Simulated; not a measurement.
# What PBEsol and HSE06 cost for Al46SbN48

The system is a supercell of composition Al46SbN48. A run at the HSE06 level (95 atoms, 1×1×1 shifted k mesh) needed 2.3 min, on one NVIDIA H100 GPU and 2 threads of an AMD EPYC 7R13 (Zen 3).

Cell: 95 atoms, edges of 9.341, 10.787 and 9.967 Å, angles of 90°, 10.57 Å³ per atom. Single point with forces, populations and analysis of states, computed with an electronic-structure code. Settings: plane waves to 420 eV with PAW; a 1×1×1 shifted k mesh; spin-polarised; symmetry off. HSE06 took 2.3 min on one NVIDIA H100 GPU and 2 threads of an AMD EPYC 7R13 (Zen 3). Result: gap 0.54 eV, largest force 0.353 eV/Å, net moment 1.00 μB.

At one k point in this cell, the results of HSE06 may be off.

Starting cell: 95 atoms, edges of 9.341, 10.787 and 9.967 Å, angles of 90°, 10.57 Å³ per atom. Its atoms' positions may differ from those above. Relaxation of the atoms, run with an electronic-structure code. Further output: populations and fields on a grid. Settings: plane waves to 420 eV with PAW; a 1×1×1 shifted k mesh; spin-polarised; symmetry off. PBEsol took 50 s on one NVIDIA H100 GPU and 2 threads of an AMD EPYC 7R13 (Zen 3). Result: gap 0.21 eV, net moment 1.00 μB.

The HSE06 run was launched with `dft run in.yaml --threads 2 --pin off --max-ram 30400MiB --runs-dir r --events-out ev --progress --plain --backend cuda --devices 0, --max-vram 18GiB`.

Each time is the wall time of a single run on a shared host, where other jobs can slow it. Other jobs may have used the GPU too. The program was a development build of December 2026, and later builds may differ in speed. With spin, its times can include a search for a lower state. Gaps lie between the cell's highest filled and lowest empty level on the k mesh. Results belong to these settings; their convergence is not shown here.
